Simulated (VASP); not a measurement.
# What PBE and r²SCAN cost for Ir4Pt

The system is a crystal of composition Ir4Pt. A run at the r²SCAN level (5 atoms, 12×12×6 k mesh) finished in 11 min in VASP, with 1 MPI rank on an Intel Xeon.

Cell: 5 atoms, space group P6/mmm, edges of 4.317, 4.317 and 5.320 Å, angles of 90°, 90° and 120°, 17.17 Å³ per atom. Single points with forces and stress, computed with VASP 6.6.1. Settings: a 12×12×6 k mesh; no spin polarisation.
- PBE (plane waves to 500 eV with PAW (Ir, Pt)): 2.1 min with 1 MPI rank on an AMD EPYC (Zen 5); no gap, pressure 0.0 GPa, largest force 0.011 eV/Å
- r²SCAN (plane waves to 550 eV with PAW (Ir, Pt); also fields on a grid): 11 min with 1 MPI rank on an Intel Xeon; no gap, pressure −4.4 GPa, largest force 0.038 eV/Å

No cost ratio is given, since the runs differ in hardware and settings. The time of r²SCAN includes a first step with PBE, which took 3.3 min.

Each step of the r²SCAN run was launched with `mpirun -np 1 vasp_std > vasp.out`.

Times are wall-clock times, each measured once on a shared host, where other jobs can slow it. Results belong to these settings; their convergence is not shown here.
